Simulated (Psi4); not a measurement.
# How long does PBE0 take for AlHSF2?

AlHSF2 has 5 atoms, and is taken here with a charge of +1 and with spin multiplicity 2. A run at the PBE0-D3(BJ)/6-31G* level (70 basis functions) took 9.6 s in Psi4, on 1 thread of an Intel Xeon Platinum 8259CL (Cascade Lake). Every run below took under a minute.

Neighbour distances: Al–S 2.16 Å, Al–F 1.64 Å, S–H 1.35 Å. Single point, run with Psi4 1.11. Settings: 6-31G* (70 functions); unrestricted; density fitting; Cartesian functions. PBE0-D3(BJ) took 9.6 s on 1 thread of an Intel Xeon Platinum 8259CL (Cascade Lake). Result: energy −840.22406 hartree.

Another geometry was used too. Neighbour distances: Al–S 2.15 Å, Al–F 1.64 Å, S–H 1.35 Å. Single point, run with Psi4 1.11. Settings: cc-pwCVDZ (95 functions); unrestricted. X3LYP-D4 took 32 s on 1 thread of an Intel Xeon 6975P-C (Granite Rapids). Result: energy −840.62120 hartree.

The PBE0-D3(BJ)/6-31G* run was launched with `psi4 -i alf2hs.dat -o alf2hs.out -n 1`.

Each time is the wall time of a single run on a shared host, where other jobs can slow it. Results belong to these settings; their convergence is not shown here.
